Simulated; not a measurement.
# C3H5ClF: results and run times by method

C3H5ClF (SMILES C[C+](Cl)CF) has 10 atoms, and is taken here with a charge of +1 and with spin multiplicity 1. A run at the CCSD(T)/def2-SVP level (99 basis functions) took 8.7 s, on 2 threads of an Arm Neoverse V1. Every run below took under ten seconds.

Neighbour distances: C–Cl 1.65 Å, C–F 1.35 Å, C–C 1.45 to 1.49 Å, C–H 1.10 to 1.11 Å. Single points, computed with an electronic-structure code. Hardware for each run: 2 threads of an Arm Neoverse V1.

| Method | Basis | Energy (hartree) | Correlation energy (hartree) | Wall time | Notes |
| --- | --- | --- | --- | --- | --- |
| MP2 | def2-TZVPP (236 functions) | −676.15414 | −0.91483 | 5.4 s | 9 frozen orbitals |
| CCSD(T) | def2-SVP (99 functions) | −675.60776 | −0.78681 | 8.7 s | 9 frozen orbitals |

No cost ratio is given, since the runs differ in settings.

Another geometry was used too. Neighbour distances: C–Cl 1.65 Å, C–F 1.35 Å, C–C 1.44 to 1.48 Å, C–H 1.09 to 1.10 Å. Single point, computed with an electronic-structure code. Settings: def2-SVP (99 functions); no search from other starts. r²SCAN-D4 took 1.9 s on 2 threads of an Arm Neoverse V1. Result: energy −676.58324 hartree.

The CCSD(T)/def2-SVP run was launched with `dft run input.yaml --threads 2 --pin off --max-ram 4350MiB --events-out events.jsonl --progress --plain --runs-dir runs`.

Each time is the wall time of a single run on a shared host, where other jobs can slow it. The program was a development build of December 2026, and later builds may differ in speed. Unless noted, its times include a search for a lower state from other starts. The results hold for the settings shown, and need not be converged.
